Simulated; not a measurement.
Timings for C2H4Br2: PBE-QIDH and MP2

C2H4Br2 has 8 atoms, and is taken here with a charge of −1 and with spin multiplicity 2. A run at the MP2/aug-cc-pVDZ level (154 basis functions) took 41 s, on 4 threads of an Arm Neoverse V2. Every run below took under a minute.

Neighbour distances: C–Br 1.94 Å, C–C 1.50 Å, C–H 1.09 Å. Single points, computed with an electronic-structure code. Settings: unrestricted. Hardware for each run: 4 threads of an Arm Neoverse V2.

Method    Basis                        Energy (hartree)  Correlation energy (hartree)  Wall time  Notes
PBE-QIDH  cc-pVTZ-DK (202 functions)   −5289.74443       –                             40 s       20 frozen orbitals
MP2       aug-cc-pVDZ (154 functions)  −5223.40953       −0.59519                      41 s       20 frozen orbitals

No cost ratio is given, since the runs differ in settings.

The MP2/aug-cc-pVDZ run was launched with:
    dft run in.yaml --threads 4 --pin off --events-out ev --progress --plain --max-ram 10444MiB

Each time is the wall time of a single run on a shared host, where other jobs can slow it. The times of the program are those of a development build of December 2026. Unless noted, its times include a search for a lower state from other starts. Results belong to these settings; their convergence is not shown here.
